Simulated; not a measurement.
# Ga16N15F: results and run times by method

The system is a supercell of composition Ga16N15F with a charge of +1 per cell. A run at the HSE06 level (32 atoms, 1×1×1 shifted k mesh) finished in 50 s, on 8 threads of an Intel Xeon 6975P-C (Granite Rapids), building on an earlier run.

Cell: 32 atoms, edges of 6.437, 6.437 and 10.487 Å, angles of 90°, 90° and 120°, 11.76 Å³ per atom. Single points with forces, computed with an electronic-structure code. Settings: a 1×1×1 shifted k mesh; spin-polarised; total moment held. Hardware for each run: 8 threads of an Intel Xeon 6975P-C (Granite Rapids).
- LDA (plane waves to 420 eV with PAW (an earlier set)): 3.1 s; gap 0.41 eV, largest force 0.275 eV/Å, net moment 1.00 μB
- PBE (plane waves to 550 eV with PAW (an earlier set)): 4.6 s; gap 0.65 eV, largest force 0.019 eV/Å, net moment 1.00 μB
- r²SCAN (plane waves to 500 eV with PAW (an earlier set)): 6.5 s; gap 1.10 eV, largest force 0.282 eV/Å, net moment 1.00 μB
- HSE06 (plane waves to 420 eV with PAW (an earlier set); started from an earlier run; also populations, field gradients and analysis of states): 50 s; gap 1.71 eV, largest force 0.254 eV/Å, net moment 1.00 μB

No ratio to PBE is drawn for r²SCAN or HSE06, since the runs differ in settings. From LDA to HSE06 the gap goes from 0.41 to 1.71 eV. At one k point in this cell, the results of HSE06 may be off.

The HSE06 run was launched with `dft run input.yaml --threads 8 --pin off --max-ram 19783MiB --backend cpu --events-out ev --progress --plain --runs-dir out`.

Each time is the wall time of a single run on a host shared with other jobs, which makes it rough. The times of the program are those of a development build of December 2026. With spin, its times can include a search for a lower state. Gaps lie between the cell's highest filled and lowest empty level on the k mesh. The 1×1×1 mesh is coarse, and a denser one would cost more. The results hold for the settings shown, and need not be converged.
